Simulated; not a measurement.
# Timings for CH3ClGe: HF and r²SCAN

CH3ClGe (SMILES [CH2]1[Cl+][GeH-]1) has 6 atoms, and is taken here as neutral and with spin multiplicity 1. A run at the r²SCAN-D4/def2-SVP level (79 basis functions) finished in 1.3 s, on 2 threads of an Arm Neoverse V1.

Neighbour distances include: Ge–Cl 2.43 Å, Ge–C 2.04 Å, C–Cl 1.79 Å, Ge–H 1.62 Å. Single points, computed with an electronic-structure code. Each one ran with 2 threads of an Arm Neoverse V1.
- r²SCAN-D4 (def2-SVP, 79 functions; no search from other starts): 1.3 s; energy −2576.56941 hartree
- HF (STO-3G, 35 functions): 0.14 s; energy −2545.41338 hartree

No ratio is drawn from the two times, since the runs differ in settings.

The r²SCAN-D4/def2-SVP run was launched with `dft run input.yaml --threads 2 --pin off --max-ram 4350MiB --events-out events.jsonl --progress --plain --runs-dir runs`.

Times are wall-clock times, each measured once on a shared host, where other jobs can slow it. The program was a development build of December 2026, and later builds may differ in speed. Unless noted, its times include a search for a lower state from other starts. The results hold for the settings shown, and need not be converged.
